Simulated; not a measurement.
# What PBE and PBE0 cost for C2H6Cl3GaSe

C2H6Cl3GaSe has 13 atoms, and is taken here with a charge of +1 and with spin multiplicity 2. A run at the PBE0-D4/def2-TZVP level (305 basis functions) took 43 s, on 4 threads of an Arm Neoverse V1. Every run below took under a minute.

Neighbour distances: Ga–Se 2.53 Å, Ga–Cl 2.16 to 2.18 Å, C–Se 1.95 Å, C–H 1.10 Å. Single points, computed with an electronic-structure code. Settings: def2-TZVP (305 functions); unrestricted; no search from other starts. Each one ran with 4 threads of an Arm Neoverse V1.
- PBE-D4 (started from an earlier run): 38 s; energy −5785.44204 hartree
- LC-ωPBE (started from an earlier run): 21 s; energy −5785.71688 hartree
- PBE0-D4: 43 s; energy −5785.66831 hartree

No ratio to PBE-D4 is drawn for LC-ωPBE or PBE0-D4, because of different settings or a start from an earlier run.

The PBE0-D4 run was launched with `dft run in.yaml --threads 4 --pin off --events-out ev --progress --plain --max-ram 4787MiB`.

Each time is the wall time of a single run on a host shared with other jobs, which makes it rough. The program was a development build of December 2026, and later builds may differ in speed. Results belong to these settings; their convergence is not shown here.
